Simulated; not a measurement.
# The cost of calculations on GaSiNHF

GaSiNHF (SMILES F[Si-]1[NH][Ga+]1) has 5 atoms, and is taken here as neutral and with spin multiplicity 1. A run at the r²SCAN-D4/def2-SVP level (83 basis functions) took 2.6 s, on 1 thread of an Arm Neoverse V1.

Neighbour distances include: Ga–Si 2.76 Å, Ga–N 1.96 Å, Si–F 1.66 Å, Si–N 1.70 Å. Single points, run with an electronic-structure code. Each one ran with 1 thread of an Arm Neoverse V1.
- r²SCAN-D4 (def2-SVP, 83 functions; no search from other starts): 2.6 s; energy −2369.04145 hartree
- HF (STO-3G, 38 functions): 0.89 s; energy −2338.80850 hartree

No cost ratio is given, since the runs differ in settings.

The r²SCAN-D4/def2-SVP run was launched with `dft run input.yaml --threads 1 --pin off --max-ram 2610MiB --events-out events.jsonl --progress --plain --runs-dir runs`.

Times are wall-clock times, each measured once on a shared host, where other jobs can slow it. The times of the program are those of a development build of December 2026. Unless noted, its times include a search for a lower state from other starts. Results belong to these settings; their convergence is not shown here.
